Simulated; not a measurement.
# How long does r²SCAN take for SiPNH5O?

SiPNH5O (SMILES [O]PN[SiH3]) has 9 atoms, and is taken here as neutral and with spin multiplicity 2. A run at the r²SCAN-D4/def2-SVP level (89 basis functions) took 2.9 s, on 2 threads of an Arm Neoverse V1. Every run below took under ten seconds.

Neighbour distances include: P–O 1.47 Å, P–N 1.69 Å, Si–N 1.75 Å, P–H 1.42 Å. Single points, run with an electronic-structure code. Settings: unrestricted. Hardware for each run: 2 threads of an Arm Neoverse V1.

| Method | Basis | Energy (hartree) | Wall time | Notes |
| --- | --- | --- | --- | --- |
| r²SCAN-D4 | def2-SVP (89 functions) | −763.39379 | 2.9 s | no search from other starts |
| HF | STO-3G (33 functions) | −752.94481 | 0.30 s |  |

No cost ratio is given, since the runs differ in settings.

The r²SCAN-D4/def2-SVP run was launched with `dft run input.yaml --threads 2 --pin off --max-ram 4350MiB --events-out events.jsonl --progress --plain --runs-dir runs`.

Each time is the wall time of a single run on a host shared with other jobs, which makes it rough. The program was a development build of December 2026, and later builds may differ in speed. Unless noted, its times include a search for a lower state from other starts. Results belong to these settings; their convergence is not shown here.
